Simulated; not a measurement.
# B13 at 5 levels of theory: results, times and hardware

B13 has 13 atoms, and is taken here with a charge of +1 and with spin multiplicity 5, which need not be its ground state. A run at the PBE0-D4/def2-TZVP level (403 basis functions) took 42 s, on 4 threads of an Arm Neoverse V2, building on an earlier run.

Neighbour distances: B–B 1.57 to 1.98 Å. Single points, computed with an electronic-structure code. Settings: unrestricted; no search from other starts. Each one ran with 4 threads of an Arm Neoverse V2.

| Method | Basis | Energy (hartree) | Wall time | Notes |
| --- | --- | --- | --- | --- |
| BLYP-D4 | def2-TZVP (403 functions) | −322.34844 | 20 s | started from an earlier run |
| PBE-D4 | def2-TZVP (403 functions) | −322.02631 | 17 s | started from an earlier run |
| r²SCAN-D4 | def2-TZVP (403 functions) | −322.30506 | 39 s | started from an earlier run |
| HF | STO-3G (65 functions) | −315.95119 | 1.2 s |  |
| PBE0-D4 | def2-TZVP (403 functions) | −322.05951 | 42 s | started from an earlier run |

No ratio to PBE-D4/def2-TZVP is drawn for r²SCAN-D4/def2-TZVP or PBE0-D4/def2-TZVP, because of a start from an earlier run. ⟨S²⟩ of the unrestricted determinant reaches 6.43, against 6.00 for a pure spin state.

The PBE0-D4/def2-TZVP run was launched with `dft run in.yaml --threads 4 --pin off --events-out ev --progress --plain --max-ram 6963MiB`.

Times are wall-clock times, each measured once on a shared host, where other jobs can slow it. The times of the program are those of a development build of December 2026. The results hold for the settings shown, and need not be converged.
